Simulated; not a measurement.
# How long does r²SCAN take for Hg3GeO?

The system is a periodic cell of composition Hg3GeO. A run at the r²SCAN level (10 atoms, 6×4×8 k mesh) finished in 2.2 min, on 1 thread of an Intel Xeon at 2.7 GHz.

Cell: 10 atoms, edges of 5.645, 11.160 and 3.810 Å, angles of 90°, 24.00 Å³ per atom. Single points with forces and stress, run with an electronic-structure code. Settings: a 6×4×8 k mesh; no spin polarisation. Each one ran with 1 thread of an Intel Xeon at 2.7 GHz.

| Method | Basis | Gap (eV) | Pressure (GPa) | Largest force (eV/Å) | Wall time | Notes |
| --- | --- | --- | --- | --- | --- | --- |
| PBE | PAW, 420 eV | none | 0.0 | 0.002 | 5.7 min | also bands on a path, DOS, Bader charges, populations and fields on a grid |
| r²SCAN | PAW, 500 eV | none | −2.4 | 0.027 | 2.2 min |  |

No cost ratio is given, since the runs differ in settings.

The r²SCAN run was launched with `dft run input.yaml --threads 1 --pin off --max-ram 2560MiB --backend cpu --events-out ev --progress --plain --runs-dir out`.

Times are wall-clock times, each measured once on a host shared with other jobs, which makes it rough. The times of the program are those of a development build of December 2026. The results hold for the settings shown, and need not be converged.
